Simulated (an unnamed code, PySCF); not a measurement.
# PBE0 for C3H3

C3H3 (SMILES [C+]#CC) has 6 atoms, and is taken here with a charge of +1 and with spin multiplicity 1.

Neighbour distances: C–C 1.20 to 1.42 Å, C–H 1.10 Å. Single points, run with the unnamed code. Hardware for each run: 1 thread of an AMD EPYC (Zen 3).
- r²SCAN-D4 (def2-SVP, 57 functions; no search from other starts): 2.4 s; energy −115.32661 hartree
- HF (STO-3G, 18 functions): 0.81 s; energy −113.35808 hartree

Another geometry was used too. Neighbour distances: C–C 1.21 to 1.46 Å, C–H 1.10 Å. Single point, run with PySCF 2.14.0 (with in-house routines). Settings: ma-def2-TZVP (123 functions); density fitting; PBE0-D3(BJ). Result: energy −115.37411 hartree, HOMO–LUMO gap 1.12 eV.

The r²SCAN-D4/def2-SVP run was launched with `dft run input.yaml --threads 1 --pin off --max-ram 2610MiB --events-out events.jsonl --progress --plain --runs-dir runs`.

Each time is the wall time of a single run on a host shared with other jobs, which makes it rough. The unnamed code was a development build of December 2026, and later builds may differ in speed. Unless noted, its times include a search for a lower state from other starts. The results hold for the settings shown, and need not be converged.
